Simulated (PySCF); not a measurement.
# Timings for CH2B3F3O3S: ωB97X-D and PBE0

CH2B3F3O3S (SMILES FC(F)(F)SB1OBOBO1) has 13 atoms, and is taken here as neutral and with spin multiplicity 1. An NMR calculation at the PBE0/pcSseg-1 level (204 basis functions) finished in 28 s in PySCF, on 1 thread of an Arm Neoverse V2.

Neighbour distances include: C–S 1.82 Å, B–S 1.82 Å, C–F 1.33 Å, B–O 1.37 Å. NMR calculations, computed with PySCF 2.14.0 (with in-house routines). Settings: density fitting. Each one ran with 1 thread of an Arm Neoverse V2.
- PBE0 (pcSseg-1, 204 functions; continuum solvent, chloroform): 28 s; mean C shielding 47.7 ppm, mean H shielding 26.64 ppm, HOMO–LUMO gap 7.76 eV
- ωB97X-D (pcSseg-2, 431 functions): 2.6 min; mean C shielding 42.8 ppm, mean H shielding 26.79 ppm, HOMO–LUMO gap 11.35 eV

No ratio is drawn from the two times, since the runs differ in settings.

Times are wall-clock times, each measured once on a host shared with other jobs, which makes it rough. The results hold for the settings shown, and need not be converged.
